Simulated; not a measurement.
# Hf3O4: results and run times by method

Hf3O4 has 7 atoms, and is taken here with a charge of +1 and with spin multiplicity 2. A run at the RPA@PBE/def2-TZVP level (244 basis functions) finished in 23 s, on 4 threads of an Arm Neoverse V1, building on an earlier run.

Neighbour distances: Hf–Hf 2.70 to 3.02 Å, Hf–O 1.97 to 1.98 Å. Single points, computed with an electronic-structure code. Settings: def2-TZVP (244 functions); unrestricted; no search from other starts; core potential; started from an earlier run. Each one ran with 4 threads of an Arm Neoverse V1.

| Method | Energy (hartree) | Correlation energy (hartree) | Wall time | Notes |
| --- | --- | --- | --- | --- |
| PBE-D4 | −445.00665 | – | 9.0 s |  |
| r²SCAN-D4 | −445.16093 | – | 55 s |  |
| HF | −442.12245 | – | 17 s | also forces |
| PBE0-D4 | −444.86394 | – | 17 s |  |
| r²SCAN0-D4 | −444.95616 | – | 68 s |  |
| MP2 | −443.92840 | −1.80595 | 19 s | 4 frozen orbitals |
| RPA@PBE | −444.57350 | −2.59386 | 23 s | 4 frozen orbitals |

No ratio to PBE-D4 is drawn for the higher levels, because of a start from an earlier run. ⟨S²⟩ of the unrestricted determinant reaches 0.96, against 0.75 for a pure spin state.

The RPA@PBE run was launched with `dft run in.yaml --threads 4 --pin off --events-out ev --progress --plain --max-ram 8704MiB`.

Each time is the wall time of a single run on a host shared with other jobs, which makes it rough. The program was a development build of December 2026, and later builds may differ in speed. Results belong to these settings; their convergence is not shown here.
